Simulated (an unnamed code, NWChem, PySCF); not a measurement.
# How long does CCSD(T) take for C3H2FN?

C3H2FN (SMILES N#CC=CF) has 7 atoms, and is taken here as neutral and with spin multiplicity 1. A run at the CCSD(T)/def2-TZVPP level (183 basis functions) finished in 17 s in the unnamed code, on 2 threads of an AMD EPYC 9R45 (Zen 5).

Neighbour distances: C–F 1.32 Å, C–N 1.15 Å, C–C 1.33 to 1.42 Å, C–H 1.08 Å. Single points, computed with the unnamed code. Hardware for each run: 2 threads of an AMD EPYC 9R45 (Zen 5).

| Method | Basis | Energy (hartree) | Correlation energy (hartree) | HOMO–LUMO gap (eV) | Dipole (D) | Wall time | Notes |
| --- | --- | --- | --- | --- | --- | --- | --- |
| LDA | def2-TZVPP (183 functions) | −268.03879 | – | 4.54 | – | 0.45 s |  |
| BLYP-D4 | def2-TZVPP (183 functions) | −270.13531 | – | 4.55 | – | 0.65 s |  |
| B97M-V | def2-TZVPP (183 functions) | −270.13664 | – | 5.06 | – | 2.1 s |  |
| r²SCAN-D4 | def2-TZVPP (183 functions) | −270.03792 | – | 4.96 | 3.05 | 1.3 s | also forces |
| HSE06-D4 | def2-TZVPP (183 functions) | −269.86683 | – | 5.95 | – | 0.95 s |  |
| LC-ωPBE | def2-TZVPP (183 functions) | −269.99145 | – | 11.70 | – | 0.85 s |  |
| PBE0-D4 | def2-TZVPP (183 functions) | −269.87990 | – | 6.74 | – | 0.85 s |  |
| B2PLYP | def2-TZVPP (183 functions) | −269.98864 | – | – | – | 1.6 s | 5 frozen orbitals |
| MP2 | def2-QZVPP (345 functions) | −269.69448 | −0.95781 | – | – | 5.5 s | 5 frozen orbitals |
| RPA@PBE | def2-TZVPP (183 functions) | −270.04866 | −1.37644 | – | – | 1.6 s | 5 frozen orbitals |
| CCSD(T) | def2-TZVPP (183 functions) | −269.67070 | −0.94523 | – | – | 17 s | 5 frozen orbitals |

On like hardware and at like settings, B2PLYP/def2-TZVPP took about 0.76 times as long as B97M-V/def2-TZVPP, RPA@PBE/def2-TZVPP about 0.74 times and CCSD(T)/def2-TZVPP about 8.1 times. A ratio under one can come from fewer iterations or a quieter host. No ratio to B97M-V/def2-TZVPP is drawn for the other higher levels, because of different settings or a very short run.

Another geometry was used too. Neighbour distances: C–F 1.33 Å, C–N 1.15 Å, C–C 1.33 to 1.41 Å, C–H 1.08 Å. NMR calculations, run with PySCF 2.14.0 (with in-house routines). Settings: pcSseg-1 (95 functions); density fitting. Hardware for each run: 1 thread of an Intel Xeon 6975P-C (Granite Rapids).

| Method | Mean C shielding (ppm) | Mean H shielding (ppm) | HOMO–LUMO gap (eV) |
| --- | --- | --- | --- |
| revPBE | 57.5 | 25.34 | 4.63 |
| PBE0 | 57.7 | 25.22 | 6.77 |

Neighbour distances: C–F 1.33 Å, C–N 1.15 Å, C–C 1.33 to 1.41 Å, C–H 1.08 Å. Single points with forces, run with NWChem 7.3.0. Each one ran with 1 thread of an Intel Xeon at 2.6 GHz (Ice Lake).

| Method | Basis | Energy (hartree) | HOMO–LUMO gap (eV) | Dipole (D) |
| --- | --- | --- | --- | --- |
| BLYP | 3-21G (49 functions) | −268.52068 | 4.71 | 2.71 |
| HF | def2-SVP (80 functions) | −268.40311 | – | 2.66 |
| PBE0 | def2-SVP (80 functions) | −269.56231 | 6.79 | 2.72 |

No ratio to BLYP/3-21G is drawn for PBE0/def2-SVP, since the runs differ in settings.

The CCSD(T)/def2-TZVPP run was launched with `dft run in.yaml --threads 2 --pin off --events-out ev --progress --plain --max-ram 4352MiB`.

Each time is the wall time of a single run on a shared host, where other jobs can slow it. The unnamed code was a development build of December 2026, and later builds may differ in speed. Unless noted, its times include a search for a lower state from other starts. The results hold for the settings shown, and need not be converged.
